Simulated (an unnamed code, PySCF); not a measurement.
# How long does CCSD(T) take for C3H11AlS?

C3H11AlS (SMILES [CH3][Al-]([CH3])([CH3])[SH2+]) has 16 atoms, and is taken here as neutral and with spin multiplicity 1. A run at the CCSD(T)/def2-TZVPP level (331 basis functions) needed 24 min in the unnamed code, on 4 threads of an Arm Neoverse V2.

Neighbour distances: Al–S 2.60 Å, Al–C 1.97 Å, S–H 1.34 Å, C–H 1.09 to 1.10 Å. Single points, computed with the unnamed code. Hardware for each run: 4 threads of an Arm Neoverse V2.

| Method | Basis | Energy (hartree) | Correlation energy (hartree) | HOMO–LUMO gap (eV) | Dipole (D) | Wall time | Notes |
| --- | --- | --- | --- | --- | --- | --- | --- |
| LDA | def2-TZVPP (331 functions) | −758.04363 | – | 4.41 | – | 2.3 s |  |
| BLYP-D4 | def2-TZVPP (331 functions) | −761.59368 | – | 4.33 | – | 3.6 s |  |
| B97M-V | def2-TZVPP (331 functions) | −761.50109 | – | 4.89 | – | 16 s |  |
| r²SCAN-D4 | def2-TZVPP (331 functions) | −761.52612 | – | 4.91 | 3.03 | 8.5 s | also forces |
| HSE06-D4 | def2-TZVPP (331 functions) | −761.23358 | – | 5.87 | – | 6.5 s |  |
| PBE0-D4 | def2-TZVPP (331 functions) | −761.25616 | – | 6.65 | – | 6.0 s |  |
| r²SCANh-D4 | def2-TZVPP (331 functions) | −761.51900 | – | 5.75 | – | 10 s |  |
| PBE-QIDH | def2-TZVPP (331 functions) | −761.05941 | – | – | – | 11 s | 13 frozen orbitals |
| MP2 | def2-QZVPP (641 functions) | −760.45073 | −0.88222 | – | – | 52 s | 13 frozen orbitals |
| RPA@PBE | def2-TZVPP (331 functions) | −760.93825 | −1.44807 | – | – | 11 s | 13 frozen orbitals |
| CCSD(T) | def2-TZVPP (331 functions) | −760.47774 | −0.93362 | – | – | 24 min | 13 frozen orbitals |

At the same numerical settings on the same kind of machine, PBE-QIDH/def2-TZVPP took about 4.9 times as long as LDA/def2-TZVPP, RPA@PBE/def2-TZVPP about 4.9 times and CCSD(T)/def2-TZVPP about 630 times. No ratio to LDA/def2-TZVPP is drawn for r²SCAN-D4/def2-TZVPP or MP2/def2-QZVPP, since the runs differ in settings.

Neighbour distances: Al–S 2.60 Å, Al–C 1.97 Å, S–H 1.34 Å, C–H 1.09 to 1.10 Å. Single points, run with PySCF 2.14.0. Settings: density fitting. Each one ran with 8 threads of an Arm Neoverse V2.

| Method | Basis | Energy (hartree) | Correlation energy (hartree) | HOMO–LUMO gap (eV) | Dipole (D) | Notes |
| --- | --- | --- | --- | --- | --- | --- |
| PBE-D4 | def2-TZVPP (331 functions) | −761.17245 | – | 4.38 | 2.95 |  |
| r²SCAN-D4 | def2-TZVPP (331 functions) | −761.52626 | – | 4.91 | 3.03 |  |
| B3LYP-D4 | def2-TZVPP (331 functions) | −761.72951 | – | 6.15 | 3.01 |  |
| PBE-QIDH | def2-TZVPP (331 functions) | −761.05932 | – | – | – | 13 frozen orbitals |
| MP2 | def2-TZVPP (331 functions) | −760.36997 | −0.82592 | – | – | 13 frozen orbitals |
| CCSD(T) | def2-SVP (133 functions) | −759.94727 | −0.75761 | – | – | 13 frozen orbitals |

The CCSD(T)/def2-TZVPP run was launched with `dft run in.yaml --threads 4 --pin off --events-out ev --progress --plain --max-ram 11315MiB`.

Times are wall-clock times, each measured once on a shared host, where other jobs can slow it. The times of the unnamed code are those of a development build of December 2026. Unless noted, its times include a search for a lower state from other starts. Results belong to these settings; their convergence is not shown here.
